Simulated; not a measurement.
# MgIn25P27 at 3 levels of theory: results, times and hardware

The system is a supercell of composition MgIn25P27 with a charge of −4 per cell. A run at the HSE06 level (53 atoms, 1×1×1 shifted k mesh) finished in 22 s, on one NVIDIA H100 GPU and 2 threads of an AMD EPYC 7R13 (Zen 3). Every run below took under a minute.

Cell: 53 atoms, edges of 12.533 Å, angles of 60°, 26.27 Å³ per atom. Single points with forces, run with an electronic-structure code. Settings: no spin polarisation. Hardware for each run: one NVIDIA H100 GPU and 2 threads of an AMD EPYC 7R13 (Zen 3).
- PBE (plane waves to 420 eV with PAW (an earlier set); 2×2×2 shifted mesh): 3.4 s; gap 0.93 eV, largest force 0.240 eV/Å
- r²SCAN (plane waves to 500 eV with PAW (an earlier set); 1×1×1 shifted mesh): 3.5 s; gap 1.22 eV, largest force 0.304 eV/Å
- HSE06 (plane waves to 420 eV with PAW (an earlier set); 1×1×1 shifted mesh): 22 s; largest force 0.350 eV/Å

No ratio to PBE is drawn for r²SCAN or HSE06, since the runs differ in settings. At one k point in this cell, the results of HSE06 may be off.

Times are wall-clock times, each measured once on a shared host, where other jobs can slow it. Other jobs may have used the GPU too. The times of the program are those of a development build of December 2026. Gaps lie between the cell's highest filled and lowest empty level on the k mesh. The results hold for the settings shown, and need not be converged.
